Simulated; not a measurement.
# The cost of calculations on C3H10NO3Ta

C3H10NO3Ta has 18 atoms, and is taken here with a charge of +1 and with spin multiplicity 2. A run at the CCSD(T)/def2-TZVPP level (413 basis functions) took 4.8 min, on one NVIDIA H100 GPU and 4 threads of an AMD EPYC 7R13 (Zen 3).

Neighbour distances include: Ta–O 1.90 Å, Ta–N 1.77 Å, C–O 1.40 Å, N–H 1.01 Å. Single points, run with an electronic-structure code. Settings: unrestricted; core potential. Each one ran with one NVIDIA H100 GPU and 4 threads of an AMD EPYC 7R13 (Zen 3).

| Method | Basis | Energy (hartree) | Correlation energy (hartree) | Wall time | Notes |
| --- | --- | --- | --- | --- | --- |
| PBE-D4 | def2-TZVPP (413 functions) | −457.39389 | – | 31 s |  |
| r²SCAN-D4 | def2-TZVPP (413 functions) | −457.62930 | – | 43 s |  |
| B3LYP-D4 | def2-TZVPP (413 functions) | −457.85118 | – | 19 s |  |
| PBE0-D4 | def2-TZVPP (413 functions) | −457.34175 | – | 20 s |  |
| ωB97M-V | def2-TZVPP (413 functions) | −457.54779 | – | 51 s |  |
| B2PLYP | def2-TZVPP (413 functions) | −457.38989 | – | 29 s | 7 frozen orbitals |
| MP2 | def2-QZVPP (780 functions) | −456.87194 | −1.93861 | 59 s | 7 frozen orbitals |
| CCSD(T) | def2-TZVPP (413 functions) | −456.81162 | −1.89812 | 4.8 min | 7 frozen orbitals |

No ratio to PBE-D4/def2-TZVPP is drawn for the higher levels, because of different settings or searches for a lower state.

The CCSD(T)/def2-TZVPP run was launched with `dft run in.yaml --threads 4 --pin off --events-out ev --progress --plain --max-ram 41984MiB --backend cuda --devices 0, --max-vram 37GiB`.

Times are wall-clock times, each measured once on a shared host, where other jobs can slow it. Other jobs may have used the GPU too. The times of the program are those of a development build of December 2026. Unless noted, its times include a search for a lower state from other starts. The results hold for the settings shown, and need not be converged.
